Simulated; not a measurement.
# C5H7ClOS: results and run times by method

C5H7ClOS (SMILES C=C(S)C(C=O)CCl) has 15 atoms, and is taken here as neutral and with spin multiplicity 1. A run at the CCSD(T)/def2-SVP level (155 basis functions) finished in 37 s, on 2 threads of an AMD EPYC 9R45 (Zen 5). Every run below took under a minute.

Neighbour distances include: C–Cl 1.79 Å, C–S 1.77 Å, C–O 1.20 Å, C–C 1.34 to 1.52 Å. Single points, run with an electronic-structure code. Each run used 2 threads of an AMD EPYC 9R45 (Zen 5).

| Method | Basis | Energy (hartree) | Correlation energy (hartree) | Wall time | Notes |
| --- | --- | --- | --- | --- | --- |
| MP2 | def2-TZVPP (368 functions) | −1126.81215 | −1.41422 | 13 s | 16 frozen orbitals |
| CCSD(T) | def2-SVP (155 functions) | −1126.03068 | −1.23450 | 37 s | 16 frozen orbitals |

No ratio is drawn from the two times, since the runs differ in settings.

Another geometry was used too. Neighbour distances include: C–Cl 1.78 Å, C–S 1.77 Å, C–O 1.19 Å, C–C 1.33 to 1.52 Å. Single point, run with an electronic-structure code. Settings: def2-SVP (155 functions); no search from other starts. r²SCAN-D4 took 1.8 s on 2 threads of an AMD EPYC 9R45 (Zen 5). Result: energy −1127.64380 hartree, HOMO–LUMO gap 3.88 eV.

The CCSD(T)/def2-SVP run was launched with `dft run input.yaml --threads 2 --pin off --max-ram 5220MiB --events-out events.jsonl --progress --plain --runs-dir runs`.

Times are wall-clock times, each measured once on a host shared with other jobs, which makes it rough. The times of the program are those of a development build of December 2026. Unless noted, its times include a search for a lower state from other starts. The results hold for the settings shown, and need not be converged.
